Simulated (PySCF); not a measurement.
# The cost of calculations on C6H9FOSi

C6H9FOSi (SMILES C#CC1COCC(F)[SiH2]1) has 18 atoms, and is taken here as neutral and with spin multiplicity 1. A TDDFT calculation at the B3LYP/def2-SVPD level (262 basis functions) took 58 s in PySCF, on 1 thread of an Arm Neoverse V1. Every run below took under a minute.

Neighbour distances include: Si–C 1.90 to 1.91 Å, C–F 1.38 Å, C–O 1.40 Å, C–C 1.21 to 1.54 Å. TDDFT calculation with polarisability, run with PySCF 2.14.0 (with in-house routines). Settings: def2-SVPD (262 functions); density fitting; continuum solvent, acetone. B3LYP (6 singlets) took 58 s on 1 thread of an Arm Neoverse V1. Result: lowest singlet excitation 6.22 eV, HOMO–LUMO gap 7.31 eV.

The geometry is the same as above. NMR calculation, run with PySCF 2.14.0 (with in-house routines). Settings: pcSseg-1 (205 functions); density fitting; continuum solvent, acetonitrile. PBE0 took 34 s on 1 thread of an Arm Neoverse V1. Result: mean C shielding 117.2 ppm, mean H shielding 27.58 ppm, HOMO–LUMO gap 8.00 eV.

Each time is the wall time of a single run on a host shared with other jobs, which makes it rough. Results belong to these settings; their convergence is not shown here.
